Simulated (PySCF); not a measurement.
# How long does B3LYP take for C6H7F?

C6H7F (SMILES C#CC=C(F)CC) has 14 atoms, and is taken here as neutral and with spin multiplicity 1. A run at the B3LYP/def2-SVP level (133 basis functions) needed 5.9 s in PySCF, on 1 thread of an Intel Xeon 6975P-C (Granite Rapids). Every run below took under a minute.

Neighbour distances: C–F 1.35 Å, C–C 1.20 to 1.53 Å, C–H 1.05 to 1.09 Å. Single points, run with PySCF 2.14.0 (with in-house routines). Settings: density fitting. Each one ran with 1 thread of an Intel Xeon 6975P-C (Granite Rapids).

| Method | Basis | Energy (hartree) | HOMO–LUMO gap (eV) | Dipole (D) | Wall time | Notes |
| --- | --- | --- | --- | --- | --- | --- |
| BP86 | def2-SVPD (199 functions) | −332.37617 | 4.21 | 2.72 | 10 s | continuum solvent, water |
| B3LYP | def2-SVP (133 functions) | −332.36838 | 5.83 | 2.49 | 5.9 s | continuum solvent, dimethylsulfoxide |

No ratio is drawn from the two times, since the runs differ in settings.

Each time is the wall time of a single run on a host shared with other jobs, which makes it rough. The results hold for the settings shown, and need not be converged.
